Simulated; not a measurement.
# What HF and r²SCAN cost for C3H9GeNSi

C3H9GeNSi (SMILES C=[C]1C[N]([SiH3])[GeH2]1) has 15 atoms, and is taken here as neutral and with spin multiplicity 1. A run at the r²SCAN-D4/def2-SVP level (151 basis functions) took 2.3 s, on 4 threads of an Arm Neoverse V1. Every run below took under ten seconds.

Neighbour distances include: Ge–N 1.85 Å, Ge–C 1.97 Å, Si–N 1.72 Å, C–N 1.47 Å. Single points, run with an electronic-structure code. Each run used 4 threads of an Arm Neoverse V1.

| Method | Basis | Energy (hartree) | Wall time | Notes |
| --- | --- | --- | --- | --- |
| r²SCAN-D4 | def2-SVP (151 functions) | −2540.32254 | 2.3 s | no search from other starts |
| HF | STO-3G (56 functions) | −2508.54116 | 0.26 s |  |

No cost ratio is given, since the runs differ in settings.

The r²SCAN-D4/def2-SVP run was launched with `dft run input.yaml --threads 4 --pin off --max-ram 7830MiB --events-out events.jsonl --progress --plain --runs-dir runs`.

Times are wall-clock times, each measured once on a shared host, where other jobs can slow it. The program was a development build of December 2026, and later builds may differ in speed. Unless noted, its times include a search for a lower state from other starts. Results belong to these settings; their convergence is not shown here.
